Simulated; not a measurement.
# What r²SCAN and CCSD(T) cost for C8H6O

C8H6O (SMILES C#Cc1ccoc1C=C) has 15 atoms, and is taken here as neutral and with spin multiplicity 1. A run at the CCSD(T)/def2-SVP level (156 basis functions) took 57 s, on 2 threads of an Intel Xeon Platinum 8488C (Sapphire Rapids). Every run below took under a minute.

Neighbour distances: C–O 1.35 Å, C–C 1.21 to 1.44 Å, C–H 1.07 to 1.09 Å. Single points, run with an electronic-structure code. Hardware for each run: 2 threads of an Intel Xeon Platinum 8488C (Sapphire Rapids).
- MP2 (def2-TZVPP, 363 functions; 9 frozen orbitals): 19 s; energy −382.80559 hartree, correlation energy −1.47264 hartree
- CCSD(T) (def2-SVP, 156 functions; 9 frozen orbitals): 57 s; energy −382.21469 hartree, correlation energy −1.30942 hartree

No ratio is drawn from the two times, since the runs differ in settings.

Another geometry was used too. Neighbour distances: C–O 1.34 to 1.35 Å, C–C 1.20 to 1.44 Å, C–H 1.05 to 1.08 Å. Single point, run with an electronic-structure code. Settings: def2-SVP (156 functions); no search from other starts. r²SCAN-D4 took 2.5 s on 2 threads of an Intel Xeon Platinum 8488C (Sapphire Rapids). Result: energy −383.07502 hartree, HOMO–LUMO gap 3.42 eV.

The CCSD(T)/def2-SVP run was launched with `dft run input.yaml --threads 2 --pin off --max-ram 5220MiB --events-out events.jsonl --progress --plain --runs-dir runs`.

Each time is the wall time of a single run on a host shared with other jobs, which makes it rough. The times of the program are those of a development build of December 2026. Unless noted, its times include a search for a lower state from other starts. The results hold for the settings shown, and need not be converged.
